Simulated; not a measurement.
How long does CCSD(T) take for C2H9N3OSi?

C2H9N3OSi (SMILES CC(=O)N[SiH](N)N) has 16 atoms, and is taken here as neutral and with spin multiplicity 1. A run at the CCSD(T)/def2-SVP level (147 basis functions) finished in 36 s, on 4 threads of an Arm Neoverse V1.

Neighbour distances include: Si–N 1.73 to 1.79 Å, C–O 1.23 Å, C–N 1.38 Å, C–C 1.52 Å. Single points, computed with an electronic-structure code. Each one ran with 4 threads of an Arm Neoverse V1.

Method   Basis                       Energy (hartree)  Correlation energy (hartree)  Wall time  Notes
MP2      def2-TZVPP (354 functions)  −609.71108        −1.32088                      9.9 s      11 frozen orbitals
CCSD(T)  def2-SVP (147 functions)    −609.05003        −1.14793                      36 s       11 frozen orbitals

No ratio is drawn from the two times, since the runs differ in settings.

Another geometry was used too. Neighbour distances include: Si–N 1.72 to 1.75 Å, C–O 1.22 Å, C–N 1.35 Å, C–C 1.51 Å. Single point, run with an electronic-structure code. Settings: def2-SVP (147 functions); no search from other starts. r²SCAN-D4 took 2.1 s on 4 threads of an Arm Neoverse V1. Result: energy −610.18090 hartree.

The CCSD(T)/def2-SVP run was launched with:
    dft run input.yaml --threads 4 --pin off --max-ram 7830MiB --events-out events.jsonl --progress --plain --runs-dir runs

Times are wall-clock times, each measured once on a host shared with other jobs, which makes it rough. The times of the program are those of a development build of December 2026. Unless noted, its times include a search for a lower state from other starts. Results belong to these settings; their convergence is not shown here.
